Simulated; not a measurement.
# How long does r²SCAN take for C2H5AlF?

C2H5AlF (SMILES C[CH+][AlH][F]) has 9 atoms, and is taken here with a charge of +1 and with spin multiplicity 1. A run at the r²SCAN-D4/def2-SVP level (85 basis functions) finished in 2.6 s, on 2 threads of an Intel Xeon at 2.5 GHz (Skylake/Cascade Lake). Every run below took under ten seconds.

Neighbour distances include: Al–F 1.63 Å, Al–C 2.10 Å, C–C 1.41 Å, Al–H 1.50 Å. Single points, run with an electronic-structure code. Hardware for each run: 2 threads of an Intel Xeon at 2.5 GHz (Skylake/Cascade Lake).
- r²SCAN-D4 (def2-SVP, 85 functions; no search from other starts): 2.6 s; energy −420.86217 hartree
- HF (STO-3G, 29 functions): 0.37 s; energy −414.56058 hartree

No ratio is drawn from the two times, since the runs differ in settings.

The r²SCAN-D4/def2-SVP run was launched with `dft run input.yaml --threads 2 --pin off --max-ram 4350MiB --events-out events.jsonl --progress --plain --runs-dir runs`.

Each time is the wall time of a single run on a shared host, where other jobs can slow it. The program was a development build of December 2026, and later builds may differ in speed. Unless noted, its times include a search for a lower state from other starts. Results belong to these settings; their convergence is not shown here.
